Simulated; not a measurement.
# GdTlS2: results and run times by method

The system is a crystal of composition GdTlS2. A run at the r²SCAN level (4 atoms, 7×7×7 k mesh) needed 42 s, on 2 threads of an Arm Neoverse V1.

Cell: 4 atoms, space group R-3m, edges of 7.847 Å, angles of 30°, 26.82 Å³ per atom. Single points with forces, stress and populations, computed with an electronic-structure code. Settings: spin-polarised.

| Method | Basis | k mesh | Gap (eV) | Pressure (GPa) | Largest force (eV/Å) | Net moment (μB) | Wall time | Hardware | Notes |
| --- | --- | --- | --- | --- | --- | --- | --- | --- | --- |
| PBE | PAW, 420 eV | 12×12×12 | 0.83 | 0.5 | 0.015 | 7.00 | 7.8 min | 1 thread, Arm Neoverse N1 | also analysis of states |
| r²SCAN | PAW, 500 eV | 7×7×7 | 1.76 | 0.0 | 0.003 | 7.00 | 42 s | 2 threads, Arm Neoverse V1 |  |

No ratio is drawn from the two times, since the runs differ in hardware and settings.

The r²SCAN run was launched with `dft run input.yaml --threads 2 --pin off --max-ram 6144MiB --backend cpu --events-out ev --progress --plain --runs-dir out`.

Times are wall-clock times, each measured once on a host shared with other jobs, which makes it rough. The times of the program are those of a development build of December 2026. With spin, its times can include a search for a lower state. Gaps are read on the k mesh, which can miss the band edges. Results belong to these settings; their convergence is not shown here.
